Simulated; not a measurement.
# How long does CCSD(T) take for CH4SiTe?

CH4SiTe (SMILES C[SiH]=[Te]) has 7 atoms, and is taken here as neutral and with spin multiplicity 1. A run at the CCSD(T)/def2-TZVP level (142 basis functions) took 63 s, on 1 thread of an Intel Xeon at 2.5 GHz (Skylake/Cascade Lake).

Neighbour distances: Si–Te 2.32 Å, Si–C 1.88 Å, Si–H 1.51 Å, C–H 1.11 Å. Single points, run with an electronic-structure code. Settings: core potential. Hardware for each run: 1 thread of an Intel Xeon at 2.5 GHz (Skylake/Cascade Lake).
- PBE0 (def2-TZVPD, 175 functions; also forces): 17 s; energy −597.90735 hartree, HOMO–LUMO gap 3.68 eV, dipole 3.08 D
- CCSD(T) (def2-TZVP, 142 functions; 10 frozen orbitals): 63 s; energy −596.93874 hartree, correlation energy −0.76860 hartree

No ratio is drawn from the two times, since the runs differ in settings.

Another geometry was used too. Neighbour distances: Si–Te 2.33 Å, Si–C 1.89 Å, Si–H 1.46 Å, C–H 1.09 Å. Single point, run with an electronic-structure code. Settings: def2-SVP (78 functions); no search from other starts; core potential. r²SCAN-D4 took 3.6 s on 1 thread of an Intel Xeon at 2.5 GHz (Skylake/Cascade Lake). Result: energy −597.96524 hartree.

The CCSD(T)/def2-TZVP run was launched with `dft run input.yaml --threads 1 --pin off --max-ram 2610MiB --events-out events.jsonl --progress --plain --runs-dir runs`.

Times are wall-clock times, each measured once on a host shared with other jobs, which makes it rough. The times of the program are those of a development build of December 2026. Unless noted, its times include a search for a lower state from other starts. The results hold for the settings shown, and need not be converged.
